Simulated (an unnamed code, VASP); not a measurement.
# TlInF4 at 2 levels of theory: results, times and hardware

The system is a crystal of composition TlInF4. A run at the r²SCAN level (6 atoms, 8×8×4 k mesh) needed 47 s in the unnamed code, on 1 thread of an Intel Xeon 6975P-C (Granite Rapids), building on an earlier run.

Cell: 6 atoms, space group P4/mmm, edges of 3.799, 3.799 and 6.703 Å, angles of 90°, 16.12 Å³ per atom. Single point with forces, stress, bands on a path, DOS, Bader charges, populations and fields on a grid, computed with the unnamed code. Settings: plane waves to 500 eV with PAW; an 8×8×4 k mesh; no spin polarisation; started from an earlier run. r²SCAN took 47 s on 1 thread of an Intel Xeon 6975P-C (Granite Rapids). Result: gap 4.56 eV, pressure 23.7 GPa, largest force 3.622 eV/Å.

The forces show that the atoms are well away from equilibrium.

Another cell: 6 atoms, space group P4/mmm, edges of 3.791, 3.791 and 6.662 Å, angles of 90°, 15.95 Å³ per atom. Single point with forces, stress and fields on a grid, computed with VASP 6.6.1. Settings: plane waves to 600 eV with PAW (F, In_d, Tl_d); a 7×7×4 k mesh; no spin polarisation; PBE, with 1 MPI rank on an AMD EPYC 7R13 (Zen 3). Result: gap 3.73 eV, pressure 35.5 GPa, largest force 7.148 eV/Å.

The forces show that the atoms are well away from equilibrium. A busy host probably lengthened the run of PBE.

The r²SCAN run was launched with `dft run input.yaml --threads 1 --pin off --max-ram 2560MiB --backend cpu --events-out ev --progress --plain --runs-dir out`.

Times are wall-clock times, each measured once on a shared host, where other jobs can slow it. The times of the unnamed code are those of a development build of December 2026. Gaps are read on the k mesh, which can miss the band edges. The results hold for the settings shown, and need not be converged.
